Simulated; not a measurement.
# How long does HSE06 take for YTi7O15?

The system is a supercell of composition YTi7O15 with a charge of −1 per cell. A run at the HSE06 level (23 atoms, 1×1×1 shifted k mesh) took 11 s, on 8 threads of an Intel Xeon 6975P-C (Granite Rapids), building on an earlier run.

Cell: 23 atoms, edges of 7.597, 7.597 and 5.545 Å, angles of 110°, 110° and 90°, 12.17 Å³ per atom. Single points with forces, run with an electronic-structure code. Settings: a 1×1×1 shifted k mesh; no spin polarisation. Each one ran with 8 threads of an Intel Xeon 6975P-C (Granite Rapids).

| Method | Basis | Gap (eV) | Largest force (eV/Å) | Wall time | Notes |
| --- | --- | --- | --- | --- | --- |
| PBE | PAW (an earlier set), 550 eV | 0.46 | 0.036 | 1.7 s |  |
| r²SCAN | PAW (an earlier set), 500 eV | 0.59 | 0.274 | 2.2 s |  |
| HSE06 | PAW (an earlier set), 420 eV | 1.36 | 0.628 | 11 s | started from an earlier run; also populations and analysis of states |

No ratio to PBE is drawn for r²SCAN or HSE06, since the runs differ in settings. At one k point in this cell, the results of HSE06 may be off.

The HSE06 run was launched with `dft run input.yaml --threads 8 --pin off --max-ram 19783MiB --backend cpu --events-out ev --progress --plain --runs-dir out`.

Times are wall-clock times, each measured once on a host shared with other jobs, which makes it rough. The times of the program are those of a development build of December 2026. Gaps lie between the cell's highest filled and lowest empty level on the k mesh. The 1×1×1 mesh is coarse, and a denser one would cost more. The results hold for the settings shown, and need not be converged.
